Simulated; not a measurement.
# What PBE and HSE06 cost for MgZr31O64

The system is a supercell of composition MgZr31O64 with a charge of −1 per cell. A run at the HSE06 level (96 atoms, 1×1×1 shifted k mesh) took 70 s, on one NVIDIA GB200 GPU and 8 threads of an Arm Neoverse V2. Every run below took under five minutes.

Cell: 96 atoms, edges of 10.241, 10.241 and 10.568 Å, angles of 90°, 11.55 Å³ per atom. Single points with forces, run with an electronic-structure code. Settings: a 1×1×1 k mesh; spin-polarised; total moment held. Each run used 8 threads of an Arm Neoverse V2.

| Method | Basis | Gap (eV) | Largest force (eV/Å) | Net moment (μB) | Wall time | Notes |
| --- | --- | --- | --- | --- | --- | --- |
| PBE | PAW (an earlier set), 420 eV | 0.14 | 0.036 | 1.00 | 11 s | started from an earlier run |
| r²SCAN | PAW (an earlier set), 500 eV | 0.21 | 0.146 | 1.00 | 46 s |  |

No ratio is drawn from the two times, since the runs differ in settings.

Another structure of this composition: 96 atoms, edges of 10.256, 10.423 and 10.590 Å, angles of 90°, 99.6° and 90°, 11.63 Å³ per atom. Single point with forces, populations and analysis of states, computed with an electronic-structure code. Settings: plane waves to 420 eV with PAW; a 1×1×1 shifted k mesh; spin-polarised; symmetry off. HSE06 took 70 s on one NVIDIA GB200 GPU and 8 threads of an Arm Neoverse V2. Result: gap 0.70 eV, largest force 1.293 eV/Å, net moment 1.00 μB.

The forces show that the atoms are well away from equilibrium.

The HSE06 run was launched with `dft run in.yaml --threads 8 --pin off --max-ram 118750MiB --runs-dir r --events-out ev --progress --plain --backend cuda --devices 0, --max-vram 170GiB`.

Each time is the wall time of a single run on a host shared with other jobs, which makes it rough. Other jobs may have used the GPU too. The times of the program are those of a development build of December 2026. With spin, its times can include a search for a lower state. Gaps lie between the cell's highest filled and lowest empty level on the k mesh. Results belong to these settings; their convergence is not shown here.
